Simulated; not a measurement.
# How long does CCSD(T) take for AlBH3OCl?

AlBH3OCl has 7 atoms, and is taken here as neutral and with spin multiplicity 1. A run at the CCSD(T)/def2-TZVPP level (188 basis functions) needed 58 s, on 2 threads of an Arm Neoverse V2. Every run below took under a minute.

Neighbour distances include: Al–Cl 2.14 Å, Al–O 2.02 Å, Al–B 2.07 Å, O–H 0.97 Å. Single points, computed with an electronic-structure code. Settings: def2-TZVPP (188 functions). Each one ran with 2 threads of an Arm Neoverse V2.

| Method | Energy (hartree) | Correlation energy (hartree) | HOMO–LUMO gap (eV) | Wall time | Notes |
| --- | --- | --- | --- | --- | --- |
| PBE-D4 | −804.08802 | – | – | 3.2 s |  |
| r²SCAN-D4 | −804.41851 | – | – | 5.5 s |  |
| B3LYP-D4 | −804.58417 | – | – | 3.1 s |  |
| PBE0-D4 | −804.14993 | – | 2.38 | 3.8 s |  |
| ωB97M-V | −804.45115 | – | – | 12 s |  |
| CCSD(T) | −803.41442 | −0.68331 | – | 58 s | 12 frozen orbitals |

On like hardware and at like settings, r²SCAN-D4 took about 1.7 times as long as PBE-D4, ωB97M-V about 3.7 times and CCSD(T) about 18 times.

The CCSD(T) run was launched with `dft run in.yaml --threads 2 --pin off --events-out ev --progress --plain --max-ram 4352MiB`.

Each time is the wall time of a single run on a host shared with other jobs, which makes it rough. The program was a development build of December 2026, and later builds may differ in speed. Unless noted, its times include a search for a lower state from other starts. Results belong to these settings; their convergence is not shown here.
